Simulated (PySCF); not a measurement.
# Timings for C4H10AlO4S: WP04 and PBE0

C4H10AlO4S has 20 atoms, and is taken here with a charge of −1 and with spin multiplicity 1. An NMR calculation at the PBE0/pcSseg-1 level (234 basis functions) finished in 90 s in PySCF, on 1 thread of an Arm Neoverse N1. Every run below took under five minutes.

Neighbour distances include: S–O 1.46 to 1.54 Å, C–S 1.83 Å, Al–O 1.87 Å, C–O 1.39 to 1.42 Å. NMR calculations, computed with PySCF 2.14.0 (with in-house routines). Settings: pcSseg-1 (234 functions); density fitting. Each run used 1 thread of an Arm Neoverse N1.
- PBE0 (continuum solvent, water): 90 s; mean C shielding 128.5 ppm, mean H shielding 27.90 ppm, HOMO–LUMO gap 8.05 eV
- WP04: 90 s; mean C shielding 113.8 ppm, mean H shielding 28.64 ppm, HOMO–LUMO gap 6.85 eV

No ratio is drawn from the two times, since the runs differ in settings.

Each time is the wall time of a single run on a host shared with other jobs, which makes it rough. The results hold for the settings shown, and need not be converged.
